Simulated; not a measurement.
# What PBEsol and r²SCAN cost for LuAsBr6

The system is a crystal of composition LuAsBr6. A relaxation of cell and atoms at the r²SCAN+rVV10 level (8 atoms, 6×6×2 k mesh) finished in 94 s, on 4 threads of an Arm Neoverse V1. Every run below took under ten minutes.

Starting cell: 8 atoms, space group P4/mmm, edges of 4.252, 4.252 and 10.970 Å, angles of 90°, 24.80 Å³ per atom. Relaxation of cell and atoms, computed with an electronic-structure code. Settings: plane waves to 500 eV with PAW; a 6×6×2 k mesh; no spin polarisation. r²SCAN+rVV10 took 94 s on 4 threads of an Arm Neoverse V1. Result: relaxed volume 25.52 Å³/atom, no gap.

Starting cell: 8 atoms, space group P1, edges of 4.244, 4.292 and 10.906 Å, angles of 90.1°, 90.4° and 91.2°, 24.82 Å³ per atom. Relaxation of cell and atoms, run with an electronic-structure code. Settings: plane waves to 420 eV with PAW; a 4×4×2 k mesh; no spin polarisation. PBEsol took 6.9 min on 4 threads of an Arm Neoverse V1. Result: relaxed volume 32.82 Å³/atom, gap 1.94 eV.

The r²SCAN+rVV10 run was launched with `dft run input.yaml --threads 4 --pin off --max-ram 4608MiB --backend cpu --events-out ev --progress --plain --runs-dir out`.

Each time is the wall time of a single run on a host shared with other jobs, which makes it rough. The times of the program are those of a development build of December 2026. Gaps are read on the k mesh, which can miss the band edges. Results belong to these settings; their convergence is not shown here.
